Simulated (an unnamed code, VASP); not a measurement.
# Timings for NaHfO3: r²SCAN

The system is a crystal of composition NaHfO3. A run at the r²SCAN level (5 atoms, 9×9×9 k mesh) needed 2.4 min in VASP, with 1 MPI rank on an AMD EPYC 7R13 (Zen 3).

Cell: 5 atoms, space group Pm-3m, edges of 3.857 Å, angles of 90°, 11.48 Å³ per atom. Single point with fields on a grid, computed with VASP 6.6.1. Settings: plane waves to 520 eV with PAW (Hf_pv, Na_pv, O); a 9×9×9 k mesh; no spin polarisation. r²SCAN took 2.4 min with 1 MPI rank on an AMD EPYC 7R13 (Zen 3). Result: no gap, pressure 37.9 GPa.

The time of r²SCAN includes a first step with PBE, which took 28 s. A busy host probably lengthened the run of r²SCAN.

Another cell: 5 atoms, space group Pm-3m, edges of 3.862 Å, angles of 90°, 11.52 Å³ per atom. Single point with forces, stress and fields on a grid, run with the unnamed code. Settings: plane waves to 420 eV with PAW; a 5×5×5 k mesh; no spin polarisation; PBEsol. Result: no gap, pressure 34.5 GPa.

Each step of the r²SCAN run was launched with `mpirun -np 1 vasp_std > vasp.out`.

Times are wall-clock times, each measured once on a shared host, where other jobs can slow it. The unnamed code was a development build of December 2026. Results belong to these settings; their convergence is not shown here.
